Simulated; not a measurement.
# What PBE and CCSDT(Q) cost for COTi

COTi has 3 atoms, and is taken here with a charge of +1 and with spin multiplicity 4, which need not be its ground state. A run at the CCSDT(Q)/def2-TZVPP level (126 basis functions) finished in 2.6 min, on one NVIDIA H100 GPU and 2 threads of an AMD EPYC 7R13 (Zen 3). Every run below took under five minutes.

Neighbour distances: Ti–C 2.02 Å, C–O 1.15 Å. Single points, computed with an electronic-structure code. Settings: def2-TZVPP (126 functions); unrestricted.

| Method | Energy (hartree) | Correlation energy (hartree) | Wall time | Hardware | Notes |
| --- | --- | --- | --- | --- | --- |
| PBE | −962.17400 | – | 20 s | 1 × NVIDIA H100 + 2 threads, AMD EPYC 7R13 (Zen 3) |  |
| r²SCAN | −962.43613 | – | 12 s | 1 × NVIDIA H100 + 2 threads, AMD EPYC 7R13 (Zen 3) | also forces |
| HF | −960.96350 | – | 29 s | 1 thread, AMD EPYC 7R13 (Zen 3) |  |
| B3LYP | −962.53577 | – | 9.0 s | 1 × NVIDIA H100 + 2 threads, AMD EPYC 7R13 (Zen 3) |  |
| r²SCANh | −962.41954 | – | 3.2 s | 1 × NVIDIA H100 + 2 threads, AMD EPYC 7R13 (Zen 3) |  |
| ωB97M-V | −962.43864 | – | 6.5 s | 1 × NVIDIA H100 + 2 threads, AMD EPYC 7R13 (Zen 3) | also forces |
| B2PLYP | −962.19495 | – | 5.0 s | 1 × NVIDIA H100 + 2 threads, AMD EPYC 7R13 (Zen 3) | 11 frozen orbitals |
| RPA@PBE | −961.59093 | −0.68138 | 5.5 s | 1 × NVIDIA H100 + 2 threads, AMD EPYC 7R13 (Zen 3) | 11 frozen orbitals |
| CCSD(T) | −961.39719 | −0.43367 | 86 s | 1 × NVIDIA H100 + 2 threads, AMD EPYC 7R13 (Zen 3) | 11 frozen orbitals; also forces |
| CCSDT(Q) | −961.40008 | −0.43656 | 2.6 min | 1 × NVIDIA H100 + 2 threads, AMD EPYC 7R13 (Zen 3) | 11 frozen orbitals |

No ratio to PBE is drawn for the higher levels, because of different settings or searches for a lower state. CCSDT(Q) lies 2.89 millihartree below CCSD(T).

The CCSDT(Q) run was launched with `dft run in.yaml --threads 2 --pin off --events-out ev --progress --plain --max-ram 16896MiB --backend cuda --devices 0, --max-vram 18GiB`.

Each time is the wall time of a single run on a shared host, where other jobs can slow it. Other jobs may have used the GPU too. The times of the program are those of a development build of December 2026. Unless noted, its times include a search for a lower state from other starts. The results hold for the settings shown, and need not be converged.
